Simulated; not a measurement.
# C2HF2 at 2 levels of theory: results, times and hardware

C2HF2 has 5 atoms, and is taken here with a charge of +1 and with spin multiplicity 1. A run at the r²SCAN-D4/def2-SVP level (61 basis functions) took 1.2 s, on 2 threads of an Arm Neoverse N1. Every run below took under ten seconds.

Neighbour distances: C–F 1.19 to 1.26 Å, C–H 1.10 Å. No bond of normal length joins CF and CHF, which come within 2.02 Å. Single points, computed with an electronic-structure code. Hardware for each run: 2 threads of an Arm Neoverse N1.
- r²SCAN-D4 (def2-SVP, 61 functions; no search from other starts): 1.2 s; energy −275.50702 hartree
- HF (STO-3G, 21 functions): 0.10 s; energy −270.93035 hartree

No cost ratio is given, since the runs differ in settings.

The r²SCAN-D4/def2-SVP run was launched with `dft run input.yaml --threads 2 --pin off --max-ram 4350MiB --events-out events.jsonl --progress --plain --runs-dir runs`.

Times are wall-clock times, each measured once on a host shared with other jobs, which makes it rough. The program was a development build of December 2026, and later builds may differ in speed. Unless noted, its times include a search for a lower state from other starts. The results hold for the settings shown, and need not be converged.
